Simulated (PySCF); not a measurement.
Timings for C6H6B2F2: B97-2 and PBE0

C6H6B2F2 (SMILES Bc1cccc(B(F)F)c1) has 16 atoms, and is taken here as neutral and with spin multiplicity 1. An NMR calculation at the PBE0/pcSseg-1 level (200 basis functions) took 31 s in PySCF, on 1 thread of an Arm Neoverse V1.

Neighbour distances include: B–F 1.32 Å, C–C 1.39 to 1.41 Å, B–C 1.54 to 1.55 Å, C–H 1.09 Å. NMR calculations, run with PySCF 2.14.0 (with in-house routines). Settings: pcSseg-1 (200 functions); density fitting. Hardware for each run: 1 thread of an Arm Neoverse V1.

Method  Mean C shielding (ppm)  Mean H shielding (ppm)  HOMO–LUMO gap (eV)  Wall time  Notes
B97-2   41.7                    23.51                   5.42                28 s
PBE0    38.9                    23.27                   5.66                31 s       also field gradients

No ratio is drawn from the two times, since the runs differ in settings.

Times are wall-clock times, each measured once on a host shared with other jobs, which makes it rough. Results belong to these settings; their convergence is not shown here.
